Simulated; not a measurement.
# CHPSi: results and run times by method

CHPSi has 4 atoms, and is taken here as neutral and with spin multiplicity 1. A run at the CCSDT(Q)/cc-pVDZ level (55 basis functions) took 67 s, on 1 thread of an Intel Xeon at 2.5 GHz. Every run below took under five minutes.

Neighbour distances: Si–P 2.22 Å, C–P 1.69 Å, Si–C 1.81 Å, C–H 1.08 Å. Single points, run with an electronic-structure code. Settings: cc-pVDZ (55 functions). Each run used 1 thread of an Intel Xeon at 2.5 GHz.

| Method | Energy (hartree) | Correlation energy (hartree) | HOMO–LUMO gap (eV) | Wall time | Notes |
| --- | --- | --- | --- | --- | --- |
| PBE | −669.13517 | – | 2.45 | 6.5 s |  |
| r²SCAN | −669.40960 | – | – | 9.6 s |  |
| HF | −669.34431 | – | – | 17 s | unrestricted; scalar-relativistic |
| B3LYP | −669.52163 | – | – | 7.1 s |  |
| PBE0 | −669.19103 | – | 4.33 | 9.1 s |  |
| ωB97M-V | −669.44261 | – | 8.34 | 21 s |  |
| B2PLYP | −669.19132 | – | – | 11 s | 11 frozen orbitals |
| MP2 | −668.37771 | −0.31948 | – | 3.6 s | 11 frozen orbitals |
| RPA@PBE | −668.56564 | −0.52982 | – | 8.1 s | 11 frozen orbitals |
| BCCD | −668.40414 | −0.34591 | – | 7.5 s | 11 frozen orbitals |
| CCSD(T) | −668.42250 | −0.36426 | – | 10 s | 11 frozen orbitals |
| CCSDT(Q) | −668.42492 | −0.36668 | – | 67 s | 11 frozen orbitals |

No ratio to PBE is drawn for the higher levels, because of possibly different loads on the hosts. CCSDT(Q) lies 2.42 millihartree below CCSD(T). A busy host probably lengthened these runs.

Another geometry was used too. Neighbour distances: Si–P 2.22 Å, C–P 1.70 Å, Si–C 1.84 Å, C–H 1.01 Å. The geometry need not be a minimum. Single points, run with an electronic-structure code. Hardware for each run: 1 thread of an Intel Xeon at 2.5 GHz.

| Method | Basis | Energy (hartree) | HOMO–LUMO gap (eV) | Wall time | Notes |
| --- | --- | --- | --- | --- | --- |
| PBE | cc-pVDZ (55 functions) | −669.12786 | 2.46 | 4.2 s |  |
| MRCISD+Q(6,7) | 6-31G (37 functions) | −668.14488 | – | 44 s | frozen core |

No cost ratio is given, since the runs differ in settings. A busy host probably lengthened the runs of PBE/cc-pVDZ and MRCISD+Q(6,7)/6-31G.

The CCSDT(Q)/cc-pVDZ run was launched with `dft run in.yaml --threads 1 --pin off --events-out ev --progress --plain --max-ram 2393MiB`.

Times are wall-clock times, each measured once on a shared host, where other jobs can slow it. The program was a development build of December 2026, and later builds may differ in speed. Unless noted, its times include a search for a lower state from other starts. Results belong to these settings; their convergence is not shown here.
